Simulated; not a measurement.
# Timings for C5H5NO2: r²SCAN, CCSD(T) and more

C5H5NO2 (SMILES N#CC1(C=O)COC1) has 13 atoms, and is taken here as neutral and with spin multiplicity 1. A run at the CCSD(T)/def2-SVP level (137 basis functions) took 15 s, on 2 threads of an Intel Xeon 6975P-C (Granite Rapids).

Neighbour distances: C–O 1.20 to 1.43 Å, C–N 1.16 Å, C–C 1.46 to 1.57 Å, C–H 1.10 to 1.12 Å. Single points, computed with an electronic-structure code. Hardware for each run: 2 threads of an Intel Xeon 6975P-C (Granite Rapids).
- MP2 (def2-TZVPP, 318 functions; 8 frozen orbitals): 9.0 s; energy −397.94790 hartree, correlation energy −1.43978 hartree
- CCSD(T) (def2-SVP, 137 functions; 8 frozen orbitals): 15 s; energy −397.30052 hartree, correlation energy −1.25450 hartree

No ratio is drawn from the two times, since the runs differ in settings.

Another geometry was used too. Neighbour distances: C–O 1.19 to 1.43 Å, C–N 1.14 Å, C–C 1.44 to 1.55 Å, C–H 1.09 to 1.11 Å. Single point, computed with an electronic-structure code. Settings: def2-SVP (137 functions); no search from other starts. r²SCAN-D4 took 2.2 s on 2 threads of an Intel Xeon 6975P-C (Granite Rapids). Result: energy −398.13481 hartree, HOMO–LUMO gap 4.10 eV.

The CCSD(T)/def2-SVP run was launched with `dft run input.yaml --threads 2 --pin off --max-ram 5220MiB --events-out events.jsonl --progress --plain --runs-dir runs`.

Each time is the wall time of a single run on a shared host, where other jobs can slow it. The times of the program are those of a development build of December 2026. Unless noted, its times include a search for a lower state from other starts. The results hold for the settings shown, and need not be converged.
